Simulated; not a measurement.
# Timings for CH3Br3NTa: PBE, B2PLYP and more

CH3Br3NTa has 9 atoms, and is taken here with a charge of −1 and with spin multiplicity 2. A run at the B2PLYP/def2-TZVPD level (315 basis functions) finished in 1.8 min, on 4 threads of an Arm Neoverse V2, building on an earlier run. Every run below took under five minutes.

Neighbour distances: Ta–Br 2.46 Å, Ta–N 1.76 Å, C–N 1.42 Å, C–H 1.10 Å. Single points, run with an electronic-structure code. Settings: def2-TZVPD (315 functions); unrestricted; no search from other starts; core potential. Hardware for each run: 4 threads of an Arm Neoverse V2.
- PBE-D4 (started from an earlier run): 32 s; energy −7873.24104 hartree
- PBE0-D4: 99 s; energy −7873.47096 hartree
- B2PLYP (29 frozen orbitals; started from an earlier run): 1.8 min; energy −7873.12386 hartree

No ratio to PBE-D4 is drawn for PBE0-D4 or B2PLYP, because of different settings or a start from an earlier run. The highest filled level lies above zero in at least one run, where the extra charge is then held only by the finite basis.

The B2PLYP run was launched with `dft run in.yaml --threads 4 --pin off --events-out ev --progress --plain --max-ram 4787MiB`.

Each time is the wall time of a single run on a shared host, where other jobs can slow it. The program was a development build of December 2026, and later builds may differ in speed. Results belong to these settings; their convergence is not shown here.
